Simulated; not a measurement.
# CHNaSb: results and run times by method

CHNaSb has 4 atoms, and is taken here as neutral and with spin multiplicity 2. A run at the r²SCAN-D4/def2-SVP level (60 basis functions) took 6.9 s, on 1 thread of an Arm Neoverse V1. Every run below took under ten seconds.

Neighbour distances: Na–Sb 3.29 Å, C–Sb 1.94 Å, Na–C 2.34 Å, Na–H 1.63 Å. Single points, computed with an electronic-structure code. Settings: unrestricted. Each one ran with 1 thread of an Arm Neoverse V1.

| Method | Basis | Energy (hartree) | Wall time | Notes |
| --- | --- | --- | --- | --- |
| r²SCAN-D4 | def2-SVP (60 functions) | −440.99442 | 6.9 s | no search from other starts; core potential |
| HF | STO-3G (42 functions) | −6448.96936 | 4.2 s |  |

No ratio is drawn from the two times, since the runs differ in settings. ⟨S²⟩ of the unrestricted determinant reaches 2.27, against 0.75 for a pure spin state.

The r²SCAN-D4/def2-SVP run was launched with `dft run input.yaml --threads 1 --pin off --max-ram 2610MiB --events-out events.jsonl --progress --plain --runs-dir runs`.

Times are wall-clock times, each measured once on a host shared with other jobs, which makes it rough. The program was a development build of December 2026, and later builds may differ in speed. Unless noted, its times include a search for a lower state from other starts. Results belong to these settings; their convergence is not shown here.
